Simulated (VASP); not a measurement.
# The cost of calculations on US

The system is a crystal of composition US. A run at the r²SCAN level (2 atoms, 10×10×10 k mesh) needed 4.7 min in VASP, with 1 MPI rank on an Intel Xeon Platinum 8488C (Sapphire Rapids).

Cell: 2 atoms, space group Pm-3m, edges of 3.402 Å, angles of 90°, 19.68 Å³ per atom. Single points, computed with VASP 6.6.1. Settings: plane waves to 500 eV with PAW (S, U); a 10×10×10 k mesh. Hardware for each run: 1 MPI rank on an Intel Xeon 6975P-C (Granite Rapids).

| Method | Gap (eV) | Pressure (GPa) | Net moment (μB) | Wall time | Notes |
| --- | --- | --- | --- | --- | --- |
| LDA | none | −9.8 | 2.94 | 52 s | spin-polarised; also populations |
| PBE | none | −7.9 | – | 23 s | no spin polarisation |

No ratio is drawn from the two times, since the runs differ in settings.

Another cell: 2 atoms, space group Pm-3m, edges of 3.401 Å, angles of 90°, 19.66 Å³ per atom. Single point with populations and fields on a grid, run with VASP 6.6.1. Settings: plane waves to 800 eV with PAW (S, U); a 10×10×10 k mesh; spin-polarised. r²SCAN took 4.7 min with 1 MPI rank on an Intel Xeon Platinum 8488C (Sapphire Rapids). Result: no gap, pressure 1.5 GPa, net moment 3.60 μB.

The time of r²SCAN includes a first step with PBE, which took 62 s.

Each step of the r²SCAN run was launched with `mpirun -np 1 vasp_std > vasp.out`.

Times are wall-clock times, each measured once on a host shared with other jobs, which makes it rough. Some runs may not have reached the lowest state. Results belong to these settings; their convergence is not shown here.
